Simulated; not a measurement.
# KZnI3 at 2 levels of theory: results, times and hardware

The system is a periodic cell of composition KZnI3. A run at the r²SCAN level (5 atoms, 6×6×6 k mesh) took 85 s, on 1 thread of an Arm Neoverse V2. Every run below took under five minutes.

Cell: 5 atoms, edges of 6.672 Å, angles of 73.4°, 53.17 Å³ per atom. Single points, run with an electronic-structure code. Settings: a 6×6×6 k mesh; no spin polarisation. Hardware for each run: 1 thread of an Arm Neoverse V2.
- PBE (plane waves to 420 eV with PAW; started from an earlier run; also bands on a path): 1.8 min; gap 3.23 eV
- r²SCAN (plane waves to 500 eV with PAW; also forces and stress): 85 s; gap 3.76 eV, pressure −0.5 GPa, largest force 0.138 eV/Å

No ratio is drawn from the two times, since the runs differ in settings.

The r²SCAN run was launched with `dft run input.yaml --threads 1 --pin off --max-ram 2560MiB --backend cpu --events-out ev --progress --plain --runs-dir out`.

Each time is the wall time of a single run on a host shared with other jobs, which makes it rough. The program was a development build of December 2026, and later builds may differ in speed. Gaps are read on the k mesh, which can miss the band edges. The results hold for the settings shown, and need not be converged.
